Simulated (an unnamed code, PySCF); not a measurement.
# AlSiH5SO: results and run times by method

AlSiH5SO has 9 atoms, and is taken here as neutral and with spin multiplicity 1. A run at the CCSD(T)/def2-TZVPP level (227 basis functions) took 77 s in the unnamed code, on 2 threads of an Arm Neoverse V2.

Neighbour distances include: Si–S 2.32 Å, Al–S 2.49 Å, Al–Si 2.40 Å, Si–O 1.65 Å. Single points, run with the unnamed code. Each one ran with 2 threads of an Arm Neoverse V2.

| Method | Basis | Energy (hartree) | Correlation energy (hartree) | HOMO–LUMO gap (eV) | Dipole (D) | Wall time | Notes |
| --- | --- | --- | --- | --- | --- | --- | --- |
| LDA | def2-TZVPP (227 functions) | −1004.31736 | – | 4.10 | – | 1.5 s |  |
| revPBE-D4 | def2-TZVPP (227 functions) | −1008.27872 | – | 4.24 | – | 2.5 s |  |
| B97M-V | def2-TZVPP (227 functions) | −1008.21867 | – | 4.58 | – | 11 s |  |
| r²SCAN-D4 | def2-TZVPP (227 functions) | −1008.35403 | – | 4.67 | 1.73 | 6.5 s | also forces |
| HSE06-D4 | def2-TZVPP (227 functions) | −1007.99430 | – | 5.32 | – | 4.3 s |  |
| LC-ωPBE | def2-TZVPP (227 functions) | −1008.13632 | – | 10.74 | – | 3.2 s |  |
| PBE0-D4 | def2-TZVPP (227 functions) | −1008.01836 | – | 6.09 | – | 3.7 s |  |
| PBE-QIDH | def2-TZVPP (227 functions) | −1007.74169 | – | – | – | 6.5 s | 16 frozen orbitals |
| MP2 | def2-QZVPP (417 functions) | −1006.98916 | −0.67987 | – | – | 21 s | 16 frozen orbitals |
| RPA@PBE | def2-TZVPP (227 functions) | −1007.30523 | −1.08641 | – | – | 5.5 s | 16 frozen orbitals |
| CCSD(T) | def2-TZVPP (227 functions) | −1006.98192 | −0.70367 | – | – | 77 s | 16 frozen orbitals |

With matching settings and hardware, PBE-QIDH/def2-TZVPP took about 4.3 times as long as LDA/def2-TZVPP, RPA@PBE/def2-TZVPP about 3.7 times and CCSD(T)/def2-TZVPP about 51 times. No ratio to LDA/def2-TZVPP is drawn for r²SCAN-D4/def2-TZVPP or MP2/def2-QZVPP, since the runs differ in settings.

Neighbour distances include: Si–S 2.32 Å, Al–S 2.49 Å, Al–Si 2.40 Å, Si–O 1.65 Å. Single points, run with PySCF 2.14.0. Each run used 1 thread of an Intel Xeon at 2.7 GHz.

| Method | Basis | Energy (hartree) | Correlation energy (hartree) | HOMO–LUMO gap (eV) | Dipole (D) | Notes |
| --- | --- | --- | --- | --- | --- | --- |
| PBE | def2-SVPD (138 functions) | −1007.51555 | – | 4.27 | 1.59 | also forces |
| HF | def2-SVP (93 functions) | −1005.84860 | – | 11.92 | 1.97 | also forces |
| PBE0 | def2-SVP (93 functions) | −1007.58368 | – | 6.39 | 1.95 | also forces |
| B2PLYP | def2-SVP (93 functions) | −1007.57617 | – | – | – | 16 frozen orbitals |
| MP2 | def2-SVP (93 functions) | −1006.33405 | −0.48546 | – | – | 16 frozen orbitals; also forces |
| CCSD(T) | pcseg-1 (93 functions) | −1006.63485 | −0.53188 | – | – | 16 frozen orbitals |

The CCSD(T)/def2-TZVPP run was launched with `dft run in.yaml --threads 2 --pin off --events-out ev --progress --plain --max-ram 4352MiB`.

Each time is the wall time of a single run on a host shared with other jobs, which makes it rough. The times of the unnamed code are those of a development build of December 2026. Unless noted, its times include a search for a lower state from other starts. The results hold for the settings shown, and need not be converged.
